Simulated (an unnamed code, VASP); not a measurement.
# Au11 at 2 levels of theory: results, times and hardware

The system is an interface cell of composition Au11. A relaxation of the atoms and part of the cell at the r²SCAN+rVV10 level (11 atoms, 24×24×4 k mesh) finished in 8.1 min in the unnamed code, on 4 threads of an Intel Xeon Platinum 8488C (Sapphire Rapids).

Starting cell: 11 atoms, edges of 2.899, 2.899 and 26.039 Å, angles of 90°, 90° and 120°. Relaxation of the atoms and part of the cell, run with the unnamed code. Further output: fields on a grid. Settings: plane waves to 500 eV with PAW (an earlier set); a 24×24×4 k mesh; no spin polarisation. r²SCAN+rVV10 took 8.1 min on 4 threads of an Intel Xeon Platinum 8488C (Sapphire Rapids). Result: no gap.

Another structure of this composition: 11 atoms, edges of 2.940, 2.940 and 26.408 Å, angles of 90°, 90° and 120°. Single point with forces, stress and fields on a grid, run with VASP 6.6.1. Settings: plane waves to 520 eV with PAW (Au); an 18×18×3 k mesh; no spin polarisation; PBE. Result: no gap.

The r²SCAN+rVV10 run was launched with `dft run input.yaml --threads 4 --pin off --max-ram 10240MiB --backend cpu --events-out ev --progress --plain --runs-dir out`.

Each time is the wall time of a single run on a shared host, where other jobs can slow it. The times of the unnamed code are those of a development build of December 2026. The results hold for the settings shown, and need not be converged.
